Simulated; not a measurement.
# CKOP at 2 levels of theory: results, times and hardware

CKOP has 4 atoms, and is taken here as neutral and with spin multiplicity 3, which need not be its ground state. A run at the PBE0/def2-TZVPD level (156 basis functions) finished in 3.7 min, on 1 thread of an AMD EPYC (Zen 3). Every run below took under five minutes.

Neighbour distances include: K–P 3.26 Å, K–O 2.72 Å, K–C 2.68 Å, C–P 1.63 Å. Single point, computed with an electronic-structure code. Settings: def2-TZVPD (156 functions); unrestricted. PBE0 took 3.7 min on 1 thread of an AMD EPYC (Zen 3). Result: energy −1054.16168 hartree.

Another geometry was used too. Neighbour distances include: K–P 3.43 Å, K–O 2.24 Å, K–C 2.54 Å, C–P 1.59 Å. Single point, computed with an electronic-structure code. Settings: def2-SVP (70 functions); unrestricted; no search from other starts. r²SCAN-D4 took 17 s on 1 thread of an AMD EPYC (Zen 3). Result: energy −1054.12526 hartree.

The PBE0/def2-TZVPD run was launched with `dft run input.yaml --threads 1 --pin off --max-ram 2610MiB --events-out events.jsonl --progress --plain --runs-dir runs`.

Times are wall-clock times, each measured once on a shared host, where other jobs can slow it. The times of the program are those of a development build of December 2026. Unless noted, its times include a search for a lower state from other starts. Results belong to these settings; their convergence is not shown here.
